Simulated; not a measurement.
# Nb2N: results and run times by method

The system is a crystal of composition Nb2N. A relaxation of cell and atoms at the r²SCAN level (9 atoms, 12×12×8 k mesh) took 10 min, on 1 thread of an Arm Neoverse V1.

Starting cell: 9 atoms, space group P-31m, edges of 5.320, 5.320 and 4.981 Å, angles of 90°, 90° and 120°, 13.56 Å³ per atom. Relaxations of cell and atoms, computed with an electronic-structure code. Settings: a 12×12×8 k mesh; no spin polarisation. Each one ran with 1 thread of an Arm Neoverse V1.
- PBE (plane waves to 420 eV with PAW): 3.8 min; relaxed volume 13.56 Å³/atom, no gap
- r²SCAN (plane waves to 500 eV with PAW): 10 min; relaxed volume 13.47 Å³/atom, no gap

No ratio is drawn from the two times, since the runs differ in settings.

The r²SCAN run was launched with `dft run input.yaml --threads 1 --pin off --max-ram 2560MiB --backend cpu --events-out ev --progress --plain --runs-dir out`.

Each time is the wall time of a single run on a host shared with other jobs, which makes it rough. The program was a development build of December 2026, and later builds may differ in speed. The results hold for the settings shown, and need not be converged.
